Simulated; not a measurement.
# C2H3ClO: results and run times by method

C2H3ClO has 7 atoms, and is taken here with a charge of +1 and with spin multiplicity 2. A run at the CCSD(T)/def2-TZVPP level (177 basis functions) needed 8.9 min, on 2 threads of an Arm Neoverse V2.

Neighbour distances: C–Cl 1.77 Å, C–O 1.20 Å, C–C 1.51 Å, C–H 1.09 to 1.11 Å. Single points, run with an electronic-structure code. Settings: unrestricted. Each run used 2 threads of an Arm Neoverse V2.

| Method | Basis | Energy (hartree) | Correlation energy (hartree) | Wall time | Notes |
| --- | --- | --- | --- | --- | --- |
| PBE-D4 | def2-TZVPP (177 functions) | −612.77127 | – | 4.7 s |  |
| r²SCAN-D4 | def2-TZVPP (177 functions) | −613.01445 | – | 10 s |  |
| B3LYP-D4 | def2-TZVPP (177 functions) | −613.14393 | – | 5.0 s |  |
| PBE0-D4 | def2-TZVPP (177 functions) | −612.79741 | – | 4.9 s |  |
| ωB97M-V | def2-TZVPP (177 functions) | −613.03411 | – | 14 s |  |
| B2PLYP | def2-TZVPP (177 functions) | −612.86456 | – | 7.5 s | 8 frozen orbitals |
| MP2 | def2-QZVPP (331 functions) | −612.31542 | −0.73325 | 71 s | 8 frozen orbitals |
| CCSD(T) | def2-TZVPP (177 functions) | −612.32381 | −0.76144 | 8.9 min | 8 frozen orbitals |

No ratio to PBE-D4/def2-TZVPP is drawn for the higher levels, because of different settings or searches for a lower state.

The CCSD(T)/def2-TZVPP run was launched with `dft run in.yaml --threads 2 --pin off --events-out ev --progress --plain --max-ram 4352MiB`.

Each time is the wall time of a single run on a host shared with other jobs, which makes it rough. The program was a development build of December 2026, and later builds may differ in speed. Unless noted, its times include a search for a lower state from other starts. Results belong to these settings; their convergence is not shown here.
